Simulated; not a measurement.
# How long does CCSD(T) take for C3H4CuFN2?

C3H4CuFN2 has 11 atoms, and is taken here as neutral and with spin multiplicity 1. A run at the CCSD(T)/def2-SVP level (135 basis functions) finished in 25 s, on 4 threads of an Intel Xeon at 2.7 GHz, building on an earlier run.

Neighbour distances include: Cu–F 1.75 Å, Cu–N 1.85 Å, N–N 1.35 Å, C–N 1.35 to 1.36 Å. Single points, computed with an electronic-structure code. Settings: no search from other starts. Each one ran with 4 threads of an Intel Xeon at 2.7 GHz.

| Method | Basis | Energy (hartree) | Correlation energy (hartree) | HOMO–LUMO gap (eV) | Dipole (D) | Wall time | Notes |
| --- | --- | --- | --- | --- | --- | --- | --- |
| PBE-D4 | def2-TZVP (255 functions) | −1966.17652 | – | 2.94 | 8.58 | 4.1 s | started from an earlier run; also forces |
| revPBE-D4 | def2-TZVP (255 functions) | −1966.60922 | – | 2.93 | – | 4.1 s | started from an earlier run |
| r²SCAN-D4 | def2-TZVP (255 functions) | −1966.59346 | – | 3.20 | – | 6.0 s | started from an earlier run |
| HF | 6-31G (89 functions) | −1962.80210 | – | 11.15 | – | 1.3 s |  |
| HSE06-D4 | def2-TZVP (255 functions) | −1966.14807 | – | 4.35 | – | 6.5 s | started from an earlier run |
| PBE0-D4 | def2-TZVP (255 functions) | −1966.16739 | – | 5.15 | – | 6.0 s | started from an earlier run |
| ωB97M-V | def2-TZVP (255 functions) | −1966.56710 | – | 9.78 | – | 15 s | started from an earlier run |
| MP2 | def2-TZVP (255 functions) | −1964.92591 | −1.59638 | – | – | 6.5 s | 15 frozen orbitals; started from an earlier run |
| RPA@PBE | def2-TZVP (255 functions) | −1965.49956 | −2.28228 | – | – | 11 s | 15 frozen orbitals; started from an earlier run |
| CCSD(T) | def2-SVP (135 functions) | −1964.00011 | −1.28133 | – | – | 25 s | 15 frozen orbitals; started from an earlier run |

No ratio to PBE-D4/def2-TZVP is drawn for the higher levels, since the runs differ in settings.

The CCSD(T)/def2-SVP run was launched with `dft run in.yaml --threads 4 --pin off --events-out ev --progress --plain --max-ram 4787MiB`.

Times are wall-clock times, each measured once on a shared host, where other jobs can slow it. The times of the program are those of a development build of December 2026. Results belong to these settings; their convergence is not shown here.
